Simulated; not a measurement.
How long does r²SCAN take for ScTi23O48?

The system is a supercell of composition ScTi23O48. A run at the r²SCAN level (72 atoms, 1×1×1 shifted k mesh) needed 12 s, on one NVIDIA H100 GPU and 4 threads of an AMD EPYC 7R13 (Zen 3).

Cell: 72 atoms, edges of 9.183, 9.183 and 8.817 Å, angles of 90°, 10.33 Å³ per atom. Single point with forces, populations and analysis of states, computed with an electronic-structure code. Settings: plane waves to 500 eV with PAW; a 1×1×1 shifted k mesh; spin-polarised; symmetry off. r²SCAN took 12 s on one NVIDIA H100 GPU and 4 threads of an AMD EPYC 7R13 (Zen 3). Result: gap 0.12 eV, largest force 0.042 eV/Å, net moment 0.99 μB.

Starting cell: 72 atoms, edges of 9.183, 9.183 and 8.817 Å, angles of 90°, 10.33 Å³ per atom. Its atoms' positions may differ from those above. Relaxation of the atoms, computed with an electronic-structure code. Further output: populations. Settings: plane waves to 420 eV with PAW; a 1×1×1 shifted k mesh; spin-polarised; symmetry off. PBEsol took 8.0 s on one NVIDIA GB200 GPU and 8 threads of an Arm Neoverse V2. Result: gap 0.07 eV, net moment 0.94 μB.

The r²SCAN run was launched with:
    dft run in.yaml --threads 4 --pin off --max-ram 38950MiB --runs-dir r --events-out ev --progress --plain --backend cuda --devices 0, --max-vram 37GiB

Each time is the wall time of a single run on a host shared with other jobs, which makes it rough. Other jobs may have used the GPU too. The program was a development build of December 2026, and later builds may differ in speed. With spin, its times can include a search for a lower state. Gaps lie between the cell's highest filled and lowest empty level on the k mesh. The 1×1×1 mesh is coarse, and a denser one would cost more. The results hold for the settings shown, and need not be converged.
